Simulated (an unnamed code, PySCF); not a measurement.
Timings for TiHOBr3: PBE, CCSD(T) and more

TiHOBr3 (SMILES [OH][Ti]([Br])([Br])[Br]) has 6 atoms, and is taken here as neutral and with spin multiplicity 1. A run at the CCSD(T)/def2-SVP level (146 basis functions) took 40 s in the unnamed code, on 4 threads of an Arm Neoverse V2.

Neighbour distances: Ti–Br 2.33 Å, Ti–O 1.74 Å, O–H 0.96 Å. Single points, run with the unnamed code. Each run used 4 threads of an Arm Neoverse V2.

Method      Basis                       Energy (hartree)  Correlation energy (hartree)  HOMO–LUMO gap (eV)  Dipole (D)  Wall time  Notes
LDA         def2-TZVPP (253 functions)  −8634.84910       –                             3.11                –           1.9 s
BLYP-D4     def2-TZVPP (253 functions)  −8648.19235       –                             3.11                –           3.8 s
B97M-V      def2-TZVPP (253 functions)  −8646.44617       –                             3.53                –           16 s
r²SCAN-D4   def2-TZVPP (253 functions)  −8647.97370       –                             3.48                2.52        7.5 s      also forces
HSE06-D4    def2-TZVPP (253 functions)  −8646.89459       –                             4.39                –           7.5 s
PBE0-D4     def2-TZVPP (253 functions)  −8646.89244       –                             5.15                –           7.0 s
r²SCANh-D4  def2-TZVPP (253 functions)  −8647.94708       –                             4.24                –           12 s
PBE-QIDH    def2-TZVPP (253 functions)  −8645.83782       –                             –                   –           12 s       33 frozen orbitals
MP2         def2-TZVPP (253 functions)  −8642.89365       −1.51311                      –                   –           7.5 s      33 frozen orbitals
RPA@PBE     def2-TZVPP (253 functions)  −8643.49990       −2.24694                      –                   –           8.5 s      33 frozen orbitals
CCSD(T)     def2-SVP (146 functions)    −8641.45209       −1.24488                      –                   –           40 s       33 frozen orbitals

With matching settings and hardware, PBE-QIDH/def2-TZVPP took about 6.1 times as long as LDA/def2-TZVPP, MP2/def2-TZVPP about 4.0 times and RPA@PBE/def2-TZVPP about 4.5 times. No ratio to LDA/def2-TZVPP is drawn for r²SCAN-D4/def2-TZVPP or CCSD(T)/def2-SVP, since the runs differ in settings.

Neighbour distances: Ti–Br 2.33 Å, Ti–O 1.74 Å, O–H 0.96 Å. Single points, computed with PySCF 2.14.0. Settings: def2-TZVPP (253 functions); density fitting. Each run used 2 threads of an Arm Neoverse N1.

Method     Energy (hartree)  HOMO–LUMO gap (eV)  Dipole (D)  Notes
PBE-D4     −8646.63101       3.16                2.40
r²SCAN-D4  −8647.97351       3.48                2.48
ωB97M-V    −8647.54141       9.27                2.56
PBE-QIDH   −8645.71361       –                   –           48 frozen orbitals

The CCSD(T)/def2-SVP run was launched with:
    dft run in.yaml --threads 4 --pin off --events-out ev --progress --plain --max-ram 11315MiB

Times are wall-clock times, each measured once on a host shared with other jobs, which makes it rough. The times of the unnamed code are those of a development build of December 2026. Unless noted, its times include a search for a lower state from other starts. Results belong to these settings; their convergence is not shown here.
